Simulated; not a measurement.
# Ge2Te4 at 6 levels of theory: results, times and hardware

Ge2Te4 has 6 atoms, and is taken here as neutral and with spin multiplicity 1. A run at the MP2/def2-TZVP level (296 basis functions) finished in 19 s, on 4 threads of an Arm Neoverse V2, building on an earlier run. Every run below took under a minute.

Neighbour distances: Ge–Te 2.39 to 2.59 Å. Single points, run with an electronic-structure code. Settings: def2-TZVP (296 functions); no search from other starts; core potential; started from an earlier run. Each one ran with 4 threads of an Arm Neoverse V2.

| Method | Energy (hartree) | Correlation energy (hartree) | HOMO–LUMO gap (eV) | Wall time | Notes |
| --- | --- | --- | --- | --- | --- |
| BLYP-D4 | −5226.25327 | – | 1.16 | 6.0 s |  |
| PBE-D4 | −5225.68212 | – | 1.23 | 6.5 s | also forces |
| r²SCAN-D4 | −5226.71265 | – | 1.48 | 12 s |  |
| LC-ωPBE | −5225.82479 | – | 6.84 | 9.5 s |  |
| PBE0-D4 | −5225.84205 | – | 2.76 | 18 s |  |
| MP2 | −5221.22908 | −2.31305 | – | 19 s | 34 frozen orbitals |

No ratio to PBE-D4 is drawn for the higher levels, since the runs differ in settings.

The MP2 run was launched with `dft run in.yaml --threads 4 --pin off --events-out ev --progress --plain --max-ram 4787MiB`.

Each time is the wall time of a single run on a host shared with other jobs, which makes it rough. The program was a development build of December 2026, and later builds may differ in speed. Results belong to these settings; their convergence is not shown here.
